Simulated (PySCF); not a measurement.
# C4HF5: results and run times by method

C4HF5 (SMILES C#CC(F)(F)C(F)(F)F) has 10 atoms, and is taken here as neutral and with spin multiplicity 1. A TDDFT calculation at the B3LYP/def2-SVPD level (203 basis functions) took 39 s in PySCF, on 1 thread of an Intel Xeon Platinum 8175M (Skylake). Every run below took under a minute.

Neighbour distances: C–F 1.33 to 1.35 Å, C–C 1.20 to 1.56 Å, C–H 1.05 Å. NMR calculation, computed with PySCF 2.14.0 (with in-house routines). Settings: pcSseg-1 (158 functions); density fitting. PBE0 took 12 s on 1 thread of an Intel Xeon Platinum 8581C (Emerald Rapids). Result: mean C shielding 85.1 ppm, mean H shielding 29.19 ppm, HOMO–LUMO gap 8.71 eV.

Another geometry was used too. Neighbour distances: C–F 1.32 to 1.34 Å, C–C 1.21 to 1.55 Å, C–H 1.08 Å. TDDFT calculation with polarisability, computed with PySCF 2.14.0 (with in-house routines). Settings: def2-SVPD (203 functions); density fitting; continuum solvent, benzene. B3LYP (6 singlets) took 39 s on 1 thread of an Intel Xeon Platinum 8175M (Skylake). Result: lowest singlet excitation 6.39 eV, HOMO–LUMO gap 8.22 eV.

Times are wall-clock times, each measured once on a host shared with other jobs, which makes it rough. The results hold for the settings shown, and need not be converged.
